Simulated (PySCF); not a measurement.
# How long does TPSSh take for C2H6O2Os?

C2H6O2Os has 11 atoms, and is taken here with a charge of +2 and with spin multiplicity 1. A run at the TPSSh level (118 basis functions) finished in 13 s in PySCF, on 2 threads of an Arm Neoverse V1, building on an earlier run. Every run below took under a minute.

Neighbour distances include: Os–O 1.69 Å, Os–C 2.06 Å, C–C 1.44 Å, Os–H 1.62 to 1.79 Å. Single points with forces, run with PySCF 2.14.0. Settings: Os def2-SVP with ECP60, O def2-SVP, C def2-SVP, H def2-SVP (118 functions); density fitting; started from an earlier run. Each one ran with 2 threads of an Arm Neoverse V1.

| Method | Energy (hartree) | HOMO–LUMO gap (eV) | Wall time |
| --- | --- | --- | --- |
| BLYP | −319.85999 | 2.63 | 8.2 s |
| BP86 | −320.06799 | 2.62 | 8.2 s |
| M06-L | −319.91894 | 2.83 | 14 s |
| TPSSh | −319.89071 | 3.53 | 13 s |

No ratio to BLYP is drawn for M06-L or TPSSh, because of a start from an earlier run.

The TPSSh run was launched with `OMP_NUM_THREADS=2 python run.py`.

Each time is the wall time of a single run on a shared host, where other jobs can slow it. Results belong to these settings; their convergence is not shown here.
